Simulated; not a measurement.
# The cost of calculations on Ag2F2

Ag2F2 has 4 atoms, and is taken here as neutral and with spin multiplicity 1. A run at the CCSD(T)/def2-TZVP level (142 basis functions) took 67 s, on 4 threads of an Arm Neoverse V2, building on an earlier run. Every run below took under five minutes.

Neighbour distances: Ag–Ag 2.70 Å, Ag–F 1.95 to 2.21 Å. Single points, computed with an electronic-structure code. Settings: def2-TZVP (142 functions); no search from other starts; core potential; started from an earlier run. Each one ran with 4 threads of an Arm Neoverse V2.
- PBE-D4 (also forces): 1.4 s; energy −493.62229 hartree, HOMO–LUMO gap 1.37 eV, dipole 6.40 D
- r²SCAN-D4: 2.5 s; energy −493.79862 hartree, HOMO–LUMO gap 1.77 eV
- LC-ωPBE: 1.4 s; energy −493.70990 hartree, HOMO–LUMO gap 8.09 eV
- PBE0-D4: 1.6 s; energy −493.56979 hartree, HOMO–LUMO gap 3.42 eV
- r²SCANh-D4: 2.4 s; energy −493.75005 hartree, HOMO–LUMO gap 2.57 eV
- CCSD(T) (2 frozen orbitals): 67 s; energy −492.65621 hartree, correlation energy −1.45257 hartree

No ratio to PBE-D4 is drawn for the higher levels, since the runs differ in settings.

The CCSD(T) run was launched with `dft run in.yaml --threads 4 --pin off --events-out ev --progress --plain --max-ram 3916MiB`.

Each time is the wall time of a single run on a shared host, where other jobs can slow it. The times of the program are those of a development build of December 2026. The results hold for the settings shown, and need not be converged.
